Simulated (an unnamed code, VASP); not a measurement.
# What r²SCAN cost for HfNi2Al

The system is a crystal of composition HfNi2Al. A relaxation of cell and atoms at the r²SCAN level (4 atoms, 14×14×14 k mesh) finished in 2.3 min in the unnamed code, on 1 thread of an Arm Neoverse V1.

Starting cell: 4 atoms, space group Fm-3m, edges of 4.311 Å, angles of 60°, 14.16 Å³ per atom. Relaxation of cell and atoms, computed with the unnamed code. Settings: plane waves to 500 eV with PAW; a 14×14×14 k mesh; no spin polarisation. r²SCAN took 2.3 min on 1 thread of an Arm Neoverse V1. Result: relaxed volume 13.79 Å³/atom, no gap.

The cell is the same as at the start above. Single point, run with VASP 6.6.1. Settings: plane waves to 600 eV with PAW (Al, Hf_pv, Ni); a 6×6×6 k mesh; no spin polarisation; PBE with 1 MPI rank on an Intel Xeon Platinum 8259CL (Cascade Lake). Result: no gap, pressure −0.6 GPa.

The r²SCAN run was launched with `dft run input.yaml --threads 1 --pin off --max-ram 2560MiB --backend cpu --events-out ev --progress --plain --runs-dir out`.

Times are wall-clock times, each measured once on a shared host, where other jobs can slow it. The unnamed code was a development build of December 2026, and later builds may differ in speed. Results belong to these settings; their convergence is not shown here.
